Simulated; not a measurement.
# C2H5F3GeO at 2 levels of theory: results, times and hardware

C2H5F3GeO (SMILES C[CH](F)[Ge]([OH])([F])[F]) has 12 atoms, and is taken here as neutral and with spin multiplicity 1. A run at the r²SCAN-D4/def2-SVP level (141 basis functions) took 2.5 s, on 2 threads of an Intel Xeon Platinum 8375C (Ice Lake). Every run below took under ten seconds.

Neighbour distances include: Ge–F 1.75 Å, Ge–O 1.72 Å, Ge–C 2.03 Å, C–F 1.37 Å. Single points, run with an electronic-structure code. Each one ran with 2 threads of an Intel Xeon Platinum 8375C (Ice Lake).
- r²SCAN-D4 (def2-SVP, 141 functions; no search from other starts): 2.5 s; energy −2530.24787 hartree, HOMO–LUMO gap 7.00 eV
- HF (STO-3G, 53 functions): 0.58 s; energy −2497.47080 hartree

No ratio is drawn from the two times, since the runs differ in settings.

The r²SCAN-D4/def2-SVP run was launched with `dft run input.yaml --threads 2 --pin off --max-ram 6090MiB --events-out events.jsonl --progress --plain --runs-dir runs`.

Times are wall-clock times, each measured once on a host shared with other jobs, which makes it rough. The times of the program are those of a development build of December 2026. Unless noted, its times include a search for a lower state from other starts. The results hold for the settings shown, and need not be converged.
